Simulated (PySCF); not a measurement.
# CH3FO2Si at 2 levels of theory: results, times and hardware

CH3FO2Si (SMILES O=C(O)[SiH2]F) has 8 atoms, and is taken here as neutral and with spin multiplicity 1. An NMR calculation at the PBE0/pcSseg-1 level (107 basis functions) finished in 7.1 s in PySCF, on 1 thread of an Arm Neoverse V1. Every run below took under a minute.

Neighbour distances include: Si–F 1.62 Å, Si–C 1.91 Å, C–O 1.21 to 1.33 Å, Si–H 1.48 Å. NMR calculations, computed with PySCF 2.14.0 (with in-house routines). Settings: density fitting. Each one ran with 1 thread of an Arm Neoverse V1.

| Method | Basis | Mean C shielding (ppm) | Mean H shielding (ppm) | HOMO–LUMO gap (eV) | Wall time | Notes |
| --- | --- | --- | --- | --- | --- | --- |
| PBE | pcSseg-2 (229 functions) | −5.6 | 25.48 | 4.68 | 25 s |  |
| PBE0 | pcSseg-1 (107 functions) | −2.2 | 25.34 | 7.48 | 7.1 s | continuum solvent, water; also field gradients |

No cost ratio is given, since the runs differ in settings.

Each time is the wall time of a single run on a shared host, where other jobs can slow it. Results belong to these settings; their convergence is not shown here.
